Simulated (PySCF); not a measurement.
# C7H5OS: results and run times by method

C7H5OS (SMILES C#Cc1cc(C)sc1[O-]) has 14 atoms, and is taken here with a charge of −1 and with spin multiplicity 1. An NMR calculation at the PBE0/pcSseg-1 level (185 basis functions) needed 29 s in PySCF, on 1 thread of an Intel Xeon Platinum 8488C (Sapphire Rapids). Every run below took under a minute.

Neighbour distances: C–S 1.76 to 1.86 Å, C–O 1.22 Å, C–C 1.21 to 1.49 Å, C–H 1.05 to 1.09 Å. NMR calculations with field gradients, computed with PySCF 2.14.0 (with in-house routines). Settings: density fitting. Each one ran with 1 thread of an Intel Xeon Platinum 8488C (Sapphire Rapids).

| Method | Basis | Mean C shielding (ppm) | Mean H shielding (ppm) | HOMO–LUMO gap (eV) | Wall time | Notes |
| --- | --- | --- | --- | --- | --- | --- |
| PW91 | 6-31G* (140 functions) | 102.7 | 29.88 | 3.47 | 33 s | also a triplet excitation |
| PBE0 | pcSseg-1 (185 functions) | 87.4 | 28.92 | 5.25 | 29 s |  |

No ratio is drawn from the two times, since the runs differ in settings.

Times are wall-clock times, each measured once on a host shared with other jobs, which makes it rough. The results hold for the settings shown, and need not be converged.
